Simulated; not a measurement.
# CaTaO3: results and run times by method

The system is a crystal of composition CaTaO3. A run at the r²SCAN level (10 atoms, 10×10×4 k mesh) took 67 s, on 1 thread of an Intel Xeon Platinum 8259CL (Cascade Lake). Every run below took under five minutes.

Cell: 10 atoms, space group Cmcm, edges of 5.427, 5.427 and 7.546 Å, angles of 90°, 90° and 147.4°, 11.97 Å³ per atom. Single points with forces and stress, computed with an electronic-structure code. Settings: a 10×10×4 k mesh; no spin polarisation. Hardware for each run: 1 thread of an Intel Xeon Platinum 8259CL (Cascade Lake).
- PBE (plane waves to 420 eV with PAW; also bands on a path, DOS, Bader charges, populations and fields on a grid): 3.9 min; no gap, pressure 0.0 GPa, largest force 0.002 eV/Å
- r²SCAN (plane waves to 500 eV with PAW): 67 s; no gap, pressure −4.6 GPa, largest force 0.144 eV/Å

No cost ratio is given, since the runs differ in settings.

The r²SCAN run was launched with `dft run input.yaml --threads 1 --pin off --max-ram 2560MiB --backend cpu --events-out ev --progress --plain --runs-dir out`.

Times are wall-clock times, each measured once on a shared host, where other jobs can slow it. The program was a development build of December 2026, and later builds may differ in speed. The results hold for the settings shown, and need not be converged.
